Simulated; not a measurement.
# How long does r²SCAN take for ZnIn3?

The system is a crystal of composition ZnIn3. A relaxation of cell and atoms at the r²SCAN level (8 atoms, 6×6×8 k mesh) finished in 10 min, on 1 thread of an Arm Neoverse V1.

Starting cell: 8 atoms, space group P6_3/mmc, edges of 6.594, 6.594 and 5.293 Å, angles of 90°, 90° and 120°, 24.92 Å³ per atom. Relaxations of cell and atoms, computed with an electronic-structure code. Settings: a 6×6×8 k mesh; no spin polarisation. Hardware for each run: 1 thread of an Arm Neoverse V1.
- PBE (plane waves to 420 eV with PAW): 3.7 min; relaxed volume 24.91 Å³/atom, no gap
- r²SCAN (plane waves to 500 eV with PAW; also fields on a grid): 10 min; relaxed volume 23.71 Å³/atom, no gap

No cost ratio is given, since the runs differ in settings.

The r²SCAN run was launched with `dft run input.yaml --threads 1 --pin off --max-ram 3072MiB --backend cpu --events-out ev --progress --plain --runs-dir out`.

Times are wall-clock times, each measured once on a shared host, where other jobs can slow it. The times of the program are those of a development build of December 2026. Results belong to these settings; their convergence is not shown here.
